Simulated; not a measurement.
# CH5AlOS at 2 levels of theory: results, times and hardware

CH5AlOS (SMILES [OH][AlH][CH2]S) has 9 atoms, and is taken here as neutral and with spin multiplicity 3, which need not be its ground state. A run at the PBE-QIDH/def2-TZVPD level (211 basis functions) finished in 58 s, on 2 threads of an Arm Neoverse V1. Every run below took under a minute.

Neighbour distances include: C–S 1.84 Å, Al–O 1.67 Å, Al–C 1.94 Å, S–H 1.37 Å. The geometry need not be a minimum. Single point, computed with an electronic-structure code. Settings: def2-TZVPD (211 functions); unrestricted. PBE-QIDH (12 frozen orbitals) took 58 s on 2 threads of an Arm Neoverse V1. Result: energy −756.31470 hartree.

Another geometry was used too. Neighbour distances include: C–S 1.89 Å, Al–O 1.78 Å, Al–C 2.06 Å, S–H 1.41 Å. The geometry need not be a minimum. Single point with forces, run with an electronic-structure code. Settings: cc-pVTZ (198 functions); unrestricted. B97M-V took 58 s on 2 threads of an Arm Neoverse V1. Result: energy −756.70912 hartree, dipole 2.21 D.

The PBE-QIDH/def2-TZVPD run was launched with `dft run in.yaml --threads 2 --pin off --events-out ev --progress --plain --max-ram 4352MiB`.

Each time is the wall time of a single run on a shared host, where other jobs can slow it. The times of the program are those of a development build of December 2026. Unless noted, its times include a search for a lower state from other starts. The results hold for the settings shown, and need not be converged.
